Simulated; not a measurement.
# The cost of calculations on C2H7BMgO

C2H7BMgO (SMILES CCB[O][MgH]) has 12 atoms, and is taken here as neutral and with spin multiplicity 1. A run at the CCSD(T)/def2-SVP level (109 basis functions) took 23 s, on 2 threads of an Intel Xeon at 2.5 GHz (Skylake/Cascade Lake).

Neighbour distances include: Mg–O 1.86 Å, B–O 1.33 Å, C–C 1.52 Å, B–C 1.60 Å. Single points, computed with an electronic-structure code. Hardware for each run: 2 threads of an Intel Xeon at 2.5 GHz (Skylake/Cascade Lake).
- MP2 (def2-TZVPP, 254 functions; 5 frozen orbitals): 12 s; energy −380.01705 hartree, correlation energy −0.89777 hartree
- CCSD(T) (def2-SVP, 109 functions; 5 frozen orbitals): 23 s; energy −379.51414 hartree, correlation energy −0.66971 hartree

No cost ratio is given, since the runs differ in settings.

Another geometry was used too. Neighbour distances include: Mg–O 1.74 Å, B–O 1.31 Å, C–C 1.53 Å, B–C 1.62 Å. Single point, run with an electronic-structure code. Settings: def2-SVP (109 functions); no search from other starts. r²SCAN-D4 took 4.5 s on 2 threads of an Intel Xeon at 2.5 GHz (Skylake/Cascade Lake). Result: energy −380.30508 hartree.

The CCSD(T)/def2-SVP run was launched with `dft run input.yaml --threads 2 --pin off --max-ram 4350MiB --events-out events.jsonl --progress --plain --runs-dir runs`.

Times are wall-clock times, each measured once on a shared host, where other jobs can slow it. The times of the program are those of a development build of December 2026. Unless noted, its times include a search for a lower state from other starts. Results belong to these settings; their convergence is not shown here.
